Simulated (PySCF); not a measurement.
# La3 at 4 levels of theory: results, times and hardware

La3 has 3 atoms, and is taken here with a charge of +1 and with spin multiplicity 3, which need not be its ground state. A run at the B3LYP level (96 basis functions) finished in 6.8 s in PySCF, on 2 threads of an Arm Neoverse V1, building on an earlier run.

Neighbour distances: La–La 3.12 to 3.22 Å. Single points with forces, run with PySCF 2.14.0. Settings: La def2-SVP with ECP46 (96 functions); unrestricted; density fitting; started from an earlier run. Each run used 2 threads of an Arm Neoverse V1.
- BLYP: 48 s; energy −94.30154 hartree
- revPBE: 7.4 s; energy −94.52134 hartree
- B3LYP: 6.8 s; energy −94.40417 hartree
- PBE0: 6.5 s; energy −94.36521 hartree

No ratio to BLYP is drawn for B3LYP or PBE0, because of a start from an earlier run. ⟨S²⟩ of the unrestricted determinant reaches 3.40, against 2.00 for a pure spin state.

The B3LYP run was launched with `OMP_NUM_THREADS=2 python run.py`.

Each time is the wall time of a single run on a host shared with other jobs, which makes it rough. The results hold for the settings shown, and need not be converged.
